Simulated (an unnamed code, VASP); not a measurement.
How long does HSE06 take for Ga2SbP?

The system is a crystal of composition Ga2SbP. A run at the HSE06 level (16 atoms, 2×2×2 k mesh) finished in 68 min in VASP, with 1 MPI rank on an AMD EPYC (Zen 5).

Cell: 16 atoms, space group R3m, edges of 8.193 Å, angles of 59.8°, 24.18 Å³ per atom. Single points with forces and stress, computed with VASP 6.6.1. Settings: no spin polarisation.

Method  Basis                      k mesh  Gap (eV)  Pressure (GPa)  Largest force (eV/Å)  Wall time  Hardware                                              Notes
PBE     PAW (Ga_d, P, Sb), 500 eV  4×4×4   none      2.9             0.045                 11 min     1 MPI rank, Intel Xeon (Emerald Rapids)
r²SCAN  PAW (Ga_d, P, Sb), 550 eV  4×4×4   none      0.7             0.050                 36 min     1 MPI rank, AMD EPYC (Zen 5)                          also fields on a grid
HSE06   PAW (Ga_d, P, Sb), 400 eV  2×2×2   0.17      0.7             0.191                 68 min     1 MPI rank, AMD EPYC (Zen 5)                          PRECFOCK = Fast
HSE06   PAW (Ga_d, P, Sb), 400 eV  2×2×2   0.17      0.7             0.191                 16 min     1 × NVIDIA H100 + 4 MPI ranks, AMD EPYC 7R13 (Zen 3)  PRECFOCK = Fast; also fields on a grid

No ratio to PBE is drawn for r²SCAN, HSE06 (CPU) or HSE06 (GPU), since the runs differ in hardware and settings. The times of r²SCAN, HSE06 (CPU) and HSE06 (GPU) include a first step with PBE, which took 9.7 min, 1.9 min and 1.9 min. A busy host probably lengthened the run of HSE06 (GPU).

The cell is the same as above. Single points with analysis of states, run with the unnamed code. Settings: no spin polarisation.

Method  Basis        k mesh  Gap (eV)
PBE     PAW, 420 eV  4×4×4   none
r²SCAN  PAW, 500 eV  4×4×4   none
HSE06   PAW, 420 eV  2×2×2   0.16

No ratio to PBE is drawn for r²SCAN or HSE06, since the runs differ in hardware and settings.

Starting cell: 8 atoms, space group R3m, edges of 13.768 Å, angles of 17.3°, 25.29 Å³ per atom. Relaxation of cell and atoms, computed with the unnamed code. Settings: plane waves to 500 eV with PAW; a 6×6×6 k mesh; no spin polarisation; r²SCAN. Result: relaxed volume 24.42 Å³/atom, no gap.

Each step of the HSE06 (VASP, CPU) run was launched with:
    mpirun -np 1 vasp_std > vasp.out

Times are wall-clock times, each measured once on a host shared with other jobs, which makes it rough. Other jobs may have used the GPU too. The unnamed code was a development build of December 2026. Gaps are read on the k mesh, which can miss the band edges. The results hold for the settings shown, and need not be converged.
